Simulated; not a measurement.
# Ru11 at 3 levels of theory: results, times and hardware

The system is a slab of composition Ru11. A relaxation of the atoms at the r²SCAN level (11 atoms, 16×16×1 k mesh) finished in 4.6 min, on 4 threads of an Arm Neoverse V1. Every run below took under five minutes.

Starting cell: 11 atoms, edges of 2.733, 2.733 and 38.810 Å, angles of 90°, 90° and 60°. Relaxations of the atoms, computed with an electronic-structure code. Settings: a 16×16×1 k mesh; no spin polarisation.
- PBE (plane waves to 420 eV with PAW): 30 s on 4 threads of an AMD EPYC 9R45 (Zen 5); no gap
- RPBE (plane waves to 420 eV with PAW): 90 s on 4 threads of an Arm Neoverse V1; no gap
- r²SCAN (plane waves to 500 eV with PAW): 4.6 min on 4 threads of an Arm Neoverse V1; no gap

No ratio to PBE is drawn for r²SCAN, since the runs differ in hardware and settings.

The r²SCAN run was launched with `dft run input.yaml --threads 4 --pin off --max-ram 8192MiB --backend cpu --events-out ev --progress --plain --runs-dir out`.

Each time is the wall time of a single run on a host shared with other jobs, which makes it rough. The program was a development build of December 2026, and later builds may differ in speed. Results belong to these settings; their convergence is not shown here.
